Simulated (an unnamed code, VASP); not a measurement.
# What PBE cost for YbCo3B2

The system is a crystal of composition YbCo3B2.

Starting cell: 6 atoms, space group P6/mmm, edges of 5.002, 5.002 and 3.030 Å, angles of 90°, 90° and 120°, 10.94 Å³ per atom. Relaxations of cell and atoms, computed with the unnamed code. Further output: populations. Settings: plane waves to 420 eV with PAW; spin-polarised.

| Method | k mesh | Relaxed volume (Å³/atom) | Gap (eV) | Net moment (μB) | Wall time | Hardware |
| --- | --- | --- | --- | --- | --- | --- |
| PBE | 9×9×10 | 10.75 | none | 0.73 | 1.7 min | 8 threads, Intel Xeon Platinum 8175M (Skylake) |
| PBEsol | 6×6×6 | 10.35 | none | 0.77 | 24 s | 8 threads, Intel Xeon Platinum 8488C (Sapphire Rapids) |

No ratio is drawn from the two times, since the runs differ in hardware and settings.

Another cell: 6 atoms, space group P6/mmm, edges of 5.032, 5.032 and 3.049 Å, angles of 90°, 90° and 120°, 11.14 Å³ per atom. Single point with forces, stress, populations and fields on a grid, run with VASP 6.6.1. Settings: plane waves to 800 eV with PAW (B, Co, Yb); a 4×4×6 k mesh; spin-polarised; symmetry off; r²SCAN with 4 MPI ranks on an Intel Xeon Platinum 8488C (Sapphire Rapids). Result: no gap, pressure −0.8 GPa, net moment 1.83 μB.

r²SCAN includes a first step with PBE.

Each step of the r²SCAN run was launched with `mpirun -np 4 vasp_std > vasp.out`.

Each time is the wall time of a single run on a shared host, where other jobs can slow it. The unnamed code was a development build of December 2026, and later builds may differ in speed. With spin, its times can include a search for a lower state. Some runs may not have reached the lowest state. Results belong to these settings; their convergence is not shown here.
